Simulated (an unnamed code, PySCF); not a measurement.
# Timings for C4H5Cl3Si: r²SCAN, CCSD(T) and more

C4H5Cl3Si (SMILES [SiH3]CC#CC(Cl)(Cl)Cl) has 13 atoms, and is taken here as neutral and with spin multiplicity 1. A run at the CCSD(T)/def2-SVP level (153 basis functions) finished in 31 s in the unnamed code, on 4 threads of an Arm Neoverse V1.

Neighbour distances include: C–Cl 1.81 Å, Si–C 1.92 Å, C–C 1.21 to 1.45 Å, Si–H 1.49 Å. Single points, run with the unnamed code. Each one ran with 4 threads of an Arm Neoverse V1.
- MP2 (def2-TZVPP, 362 functions; 24 frozen orbitals): 12 s; energy −1823.15563 hartree, correlation energy −1.33312 hartree
- CCSD(T) (def2-SVP, 153 functions; 24 frozen orbitals): 31 s; energy −1822.21568 hartree, correlation energy −1.14451 hartree

No ratio is drawn from the two times, since the runs differ in settings.

Another geometry was used too. Neighbour distances include: C–Cl 1.79 Å, Si–C 1.92 Å, C–C 1.20 to 1.43 Å, Si–H 1.46 Å. NMR calculation with field gradients, computed with PySCF 2.14.0 (with in-house routines). Settings: pcSseg-1 (189 functions); density fitting; PBE0. Result: mean C shielding 114.0 ppm, mean H shielding 28.47 ppm, HOMO–LUMO gap 7.10 eV.

Neighbour distances include: C–Cl 1.79 Å, Si–C 1.92 Å, C–C 1.20 to 1.43 Å, Si–H 1.46 Å. Single point, computed with the unnamed code. Settings: def2-SVP (153 functions); no search from other starts. r²SCAN-D4 took 2.3 s on 4 threads of an Arm Neoverse V1. Result: energy −1824.59425 hartree.

The CCSD(T)/def2-SVP run was launched with `dft run input.yaml --threads 4 --pin off --max-ram 7830MiB --events-out events.jsonl --progress --plain --runs-dir runs`.

Times are wall-clock times, each measured once on a shared host, where other jobs can slow it. The times of the unnamed code are those of a development build of December 2026. Unless noted, its times include a search for a lower state from other starts. Results belong to these settings; their convergence is not shown here.
